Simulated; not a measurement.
# What PBE and MP2 cost for C3Ge2

C3Ge2 has 5 atoms, and is taken here as neutral and with spin multiplicity 5, which need not be its ground state. A run at the MP2/def2-TZVP level (189 basis functions) finished in 66 s, on 4 threads of an Arm Neoverse V2, building on an earlier run. Every run below took under five minutes.

Neighbour distances: Ge–C 1.94 Å, C–C 1.30 Å. Single points, computed with an electronic-structure code. Settings: unrestricted; no search from other starts. Each one ran with 4 threads of an Arm Neoverse V2.

| Method | Basis | Energy (hartree) | Correlation energy (hartree) | Wall time | Notes |
| --- | --- | --- | --- | --- | --- |
| BLYP-D4 | def2-TZVP (189 functions) | −4268.26527 | – | 2.5 s | started from an earlier run |
| PBE-D4 | def2-TZVP (189 functions) | −4267.38784 | – | 2.3 s | started from an earlier run |
| r²SCAN-D4 | def2-TZVP (189 functions) | −4268.06017 | – | 6.5 s | started from an earlier run |
| HF | STO-3G (51 functions) | −4215.45444 | – | 0.75 s |  |
| PBE0-D4 | def2-TZVP (189 functions) | −4267.47269 | – | 6.0 s | started from an earlier run |
| r²SCANh-D4 | def2-TZVP (189 functions) | −4268.03152 | – | 8.0 s | started from an earlier run |
| MP2 | def2-TZVP (189 functions) | −4264.96131 | −0.76440 | 66 s | 21 frozen orbitals; started from an earlier run |

No ratio to PBE-D4/def2-TZVP is drawn for the higher levels, because of a start from an earlier run. ⟨S²⟩ of the unrestricted determinant reaches 6.48, against 6.00 for a pure spin state.

The MP2/def2-TZVP run was launched with `dft run in.yaml --threads 4 --pin off --events-out ev --progress --plain --max-ram 4787MiB`.

Each time is the wall time of a single run on a shared host, where other jobs can slow it. The program was a development build of December 2026, and later builds may differ in speed. The results hold for the settings shown, and need not be converged.
